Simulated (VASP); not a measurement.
# How long does r²SCAN take for Ga4P4?

The system is a slab of composition Ga4P4. A run at the r²SCAN level (8 atoms, 4×4×1 k mesh) finished in 21 min in VASP, with 1 MPI rank on an Intel Xeon Platinum 8259CL (Cascade Lake).

Starting cell: 8 atoms, edges of 3.893, 5.506 and 21.840 Å, angles of 90°. Relaxation of the atoms, computed with VASP 6.6.1. Settings: plane waves to 520 eV with PAW (Ga_d, P); an 8×6×1 k mesh; no spin polarisation. PBE took 21 min with 4 MPI ranks on an Intel Xeon 6975P-C (Granite Rapids). Result: gap 1.37 eV.

A busy host probably lengthened the run of PBE.

Another structure of this composition: 8 atoms, edges of 3.854, 3.854 and 23.801 Å, angles of 90°, 90° and 60°. Single point with forces and stress, run with VASP 6.6.1. Settings: plane waves to 440 eV with PAW (Ga_d, P); a 4×4×1 k mesh; no spin polarisation. r²SCAN took 21 min with 1 MPI rank on an Intel Xeon Platinum 8259CL (Cascade Lake). Result: no gap, largest force 0.585 eV/Å.

The forces show that the atoms are well away from equilibrium. The time of r²SCAN includes a first step with PBE, which took 3.8 min.

Each step of the r²SCAN run was launched with `mpirun -np 1 vasp_std > vasp.out`.

Times are wall-clock times, each measured once on a host shared with other jobs, which makes it rough. Gaps lie between the cell's highest filled and lowest empty level on the k mesh. The 4×4×1 mesh is coarse, and a denser one would cost more. The results hold for the settings shown, and need not be converged.
